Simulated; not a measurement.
# Timings for C2H6OSSi: PBE, CCSD(T) and more

C2H6OSSi has 11 atoms, and is taken here as neutral and with spin multiplicity 1. A run at the CCSD(T)/def2-TZVPP level (261 basis functions) finished in 79 s, on 4 threads of an Intel Xeon Platinum 8581C (Emerald Rapids). Every run below took under five minutes.

Neighbour distances include: C–S 1.80 Å, Si–O 1.66 Å, Si–C 1.88 to 2.28 Å, C–O 1.45 Å. Single points, computed with an electronic-structure code. Each run used 4 threads of an Intel Xeon Platinum 8581C (Emerald Rapids).

| Method | Basis | Energy (hartree) | Correlation energy (hartree) | HOMO–LUMO gap (eV) | Dipole (D) | Wall time | Notes |
| --- | --- | --- | --- | --- | --- | --- | --- |
| PBE-D4 | def2-TZVPP (261 functions) | −842.31816 | – | 4.32 | 0.59 | 2.0 s | also forces |
| r²SCAN-D4 | def2-TZVPP (261 functions) | −842.68171 | – | 4.92 | 0.62 | 3.1 s | also forces |
| PBE0-D4 | def2-TZVPP (261 functions) | −842.39029 | – | 6.42 | – | 2.4 s |  |
| ωB97M-V | def2-TZVPP (261 functions) | −842.71466 | – | 10.33 | 0.66 | 7.5 s | also forces |
| ωB97X-V | def2-TZVPP (261 functions) | −842.66870 | – | 10.81 | – | 5.5 s |  |
| B2PLYP | def2-TZVPP (261 functions) | −842.44808 | – | – | – | 4.3 s | 13 frozen orbitals |
| MP2 | def2-QZVPP (491 functions) | −841.60523 | −0.93229 | – | – | 17 s | 13 frozen orbitals |
| CCSD(T) | def2-TZVPP (261 functions) | −841.59868 | −0.95357 | – | – | 79 s | 13 frozen orbitals |

On like hardware and at like settings, r²SCAN-D4/def2-TZVPP took about 1.5 times as long as PBE-D4/def2-TZVPP, and ωB97M-V/def2-TZVPP about 3.7 times. No ratio to PBE-D4/def2-TZVPP is drawn for the other higher levels, since the runs differ in settings.

The CCSD(T)/def2-TZVPP run was launched with `dft run in.yaml --threads 4 --pin off --events-out ev --progress --plain --max-ram 10444MiB`.

Times are wall-clock times, each measured once on a host shared with other jobs, which makes it rough. The program was a development build of December 2026, and later builds may differ in speed. Unless noted, its times include a search for a lower state from other starts. Results belong to these settings; their convergence is not shown here.
